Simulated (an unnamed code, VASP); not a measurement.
# What HSE06 cost for In6Ga6As6P6

The system is an interface cell of composition In6Ga6As6P6. A run at the HSE06 level (24 atoms, 6×4×1 k mesh) needed 7.7 min in the unnamed code, on 6 threads of an Arm Neoverse V2.

Cell: 24 atoms, edges of 4.000, 6.554 and 21.396 Å, angles of 90°. Single points, run with the unnamed code. Settings: no spin polarisation. Hardware for each run: 6 threads of an Arm Neoverse V2.
- r²SCAN (plane waves to 500 eV with PAW (an earlier set); 6×4×2 mesh; also forces and fields on a grid): 1.9 min; gap 1.08 eV, largest force 0.040 eV/Å
- HSE06 (plane waves to 420 eV with PAW (an earlier set); 6×4×1 mesh): 7.7 min; gap 1.44 eV

No cost ratio is given, since the runs differ in settings.

The cell is the same as above. Single points with forces, stress and fields on a grid, computed with VASP 6.6.1. Settings: a 6×4×2 k mesh; no spin polarisation. Each one ran with 1 MPI rank on an AMD EPYC (Zen 5).
- PBEsol (plane waves to 400 eV with PAW (As, Ga_d, In_d, P)): gap 0.62 eV, largest force 0.017 eV/Å
- r²SCAN (plane waves to 440 eV with PAW (As, Ga_d, In_d, P)): gap 1.08 eV, largest force 0.032 eV/Å

r²SCAN includes a first step with PBE.

The HSE06 run was launched with `dft run input.yaml --threads 6 --pin off --max-ram 17408MiB --backend cpu --events-out ev --progress --plain --runs-dir out`.

Each time is the wall time of a single run on a shared host, where other jobs can slow it. The unnamed code was a development build of December 2026, and later builds may differ in speed. Gaps lie between the cell's highest filled and lowest empty level on the k mesh. The results hold for the settings shown, and need not be converged.
